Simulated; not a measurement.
The cost of calculations on ZnB63As64

The system is a supercell of composition ZnB63As64 with a charge of +1 per cell. A run at the HSE06 level (128 atoms, 1×1×1 shifted k mesh) took 72 s, on one NVIDIA H100 GPU and 4 threads of an AMD EPYC 7R13 (Zen 3), building on an earlier run.

Cell: 128 atoms, edges of 13.603 Å, angles of 60°, 13.90 Å³ per atom. Single points with forces, computed with an electronic-structure code. Settings: no spin polarisation. Each one ran with one NVIDIA H100 GPU and 4 threads of an AMD EPYC 7R13 (Zen 3).

Method  Basis                         k mesh         Gap (eV)  Largest force (eV/Å)  Wall time  Notes
PBE     PAW (an earlier set), 420 eV  2×2×2 shifted  none      0.402                 32 s       started from an earlier run; also populations and analysis of states
r²SCAN  PAW (an earlier set), 500 eV  2×2×2 shifted  none      0.452                 19 s
HSE06   PAW (an earlier set), 420 eV  1×1×1 shifted  –         0.197                 72 s       started from an earlier run; also populations and analysis of states

No ratio to PBE is drawn for r²SCAN or HSE06, since the runs differ in settings. At one k point in this cell, the results of HSE06 may be off.

Each time is the wall time of a single run on a shared host, where other jobs can slow it. Other jobs may have used the GPU too. The times of the program are those of a development build of December 2026. The results hold for the settings shown, and need not be converged.
